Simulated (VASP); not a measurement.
# How long does r²SCAN take for Sb4Te4I4?

The system is a supercell of composition Sb4Te4I4. A run at the r²SCAN level (12 atoms, 2×4×2 shifted k mesh) took 7.4 min in VASP, with 1 MPI rank on an AMD EPYC (Zen 5). Every run below took under ten minutes.

Cell: 12 atoms, edges of 8.941, 4.267 and 10.668 Å, angles of 89.3°, 93.6° and 90.7°, 33.84 Å³ per atom. Single point with forces and stress, run with VASP 6.6.1. Settings: plane waves to 520 eV with PAW (I, Sb, Te); a 2×4×2 k mesh; no spin polarisation. PBE took 2.8 min with 1 MPI rank on an Intel Xeon 6975P-C (Granite Rapids). Result: no gap, pressure 4.8 GPa, largest force 2.344 eV/Å.

The forces show that the atoms are well away from equilibrium.

Cell: 12 atoms, edges of 8.941, 4.267 and 10.668 Å, angles of 89.3°, 93.6° and 90.7°, 33.84 Å³ per atom. Its atoms' positions may differ from those above. Single point with forces, stress and fields on a grid, run with VASP 6.6.1. Settings: plane waves to 440 eV with PAW (I, Sb, Te); a 2×4×2 shifted k mesh; no spin polarisation. r²SCAN took 7.4 min with 1 MPI rank on an AMD EPYC (Zen 5). Result: no gap, pressure 11.0 GPa, largest force 4.808 eV/Å.

The forces show that the atoms are well away from equilibrium. The time of r²SCAN includes a first step with PBE, which took 2.0 min.

Each step of the r²SCAN run was launched with `mpirun -np 1 vasp_std > vasp.out`.

Times are wall-clock times, each measured once on a shared host, where other jobs can slow it. The results hold for the settings shown, and need not be converged.
